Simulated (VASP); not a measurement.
How long does r²SCAN take for PmS?

The system is a crystal of composition PmS. A run at the r²SCAN+U level (2 atoms, 6×6×5 k mesh) finished in 64 s in VASP, with 1 MPI rank on an Intel Xeon 6975P-C (Granite Rapids).

Cell: 2 atoms, space group P-6m2, edges of 3.755, 3.755 and 3.665 Å, angles of 90°, 90° and 120°, 22.38 Å³ per atom. Single points with forces, stress and fields on a grid, computed with VASP 6.6.1.

Method    Basis                k mesh  Gap (eV)  Pressure (GPa)  Net moment (μB)  Wall time  Hardware                                          Notes
PBE       PAW (Pm, S), 600 eV  8×8×7   none      7.8             4.96             2.3 min    1 MPI rank, Intel Xeon Platinum 8375C (Ice Lake)  spin-polarised; also populations
r²SCAN+U  PAW (Pm, S), 520 eV  6×6×5   none      4.2             –                64 s       1 MPI rank, Intel Xeon 6975P-C (Granite Rapids)   U = 4 eV on Pm; no spin polarisation

No cost ratio is given, since the runs differ in hardware and settings.

The r²SCAN+U run was launched with:
    mpirun -np 1 vasp_std > vasp.out

Each time is the wall time of a single run on a host shared with other jobs, which makes it rough. Some runs may not have reached the lowest state. The results hold for the settings shown, and need not be converged.
